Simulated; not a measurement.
# CH8AlFOSi: results and run times by method

CH8AlFOSi has 13 atoms, and is taken here as neutral and with spin multiplicity 1. A geometry optimisation at the B3LYP-D4/cc-pVDZ level (118 basis functions) took 75 s, on 2 threads of an Arm Neoverse V2. Every run below took under five minutes.

Neighbour distances at the start include: Al–F 1.75 Å, Al–O 1.73 Å, Al–C 1.94 Å, Si–H 1.45 to 1.50 Å. No bond of normal length joins CH4AlFO and SiH4, which come within 2.19 Å. Geometry optimisation, computed with an electronic-structure code. Settings: cc-pVDZ (118 functions). B3LYP-D4 took 75 s on 2 threads of an Arm Neoverse V2. Result: energy −750.08697 hartree, dipole 1.52 D.

Neighbour distances at the start include: Al–F 1.74 Å, Al–O 1.71 Å, Al–C 1.94 Å, Si–H 1.46 to 1.50 Å. No bond of normal length joins CH4AlFO and SiH4, which come within 2.19 Å. Geometry optimisation, computed with an electronic-structure code. Settings: def2-SVP (118 functions). PBE-D4 took 1.7 min on 2 threads of an Intel Xeon at 2.5 GHz (Skylake/Cascade Lake). Result: energy −749.16606 hartree, dipole 1.60 D.

The B3LYP-D4/cc-pVDZ run was launched with `dft run input.yaml --threads 2 --pin off --max-ram 3072MiB --backend cpu --events-out ev --progress --plain --runs-dir out`.

Times are wall-clock times, each measured once on a host shared with other jobs, which makes it rough. The program was a development build of December 2026, and later builds may differ in speed. Unless noted, its times include a search for a lower state from other starts. The results hold for the settings shown, and need not be converged.
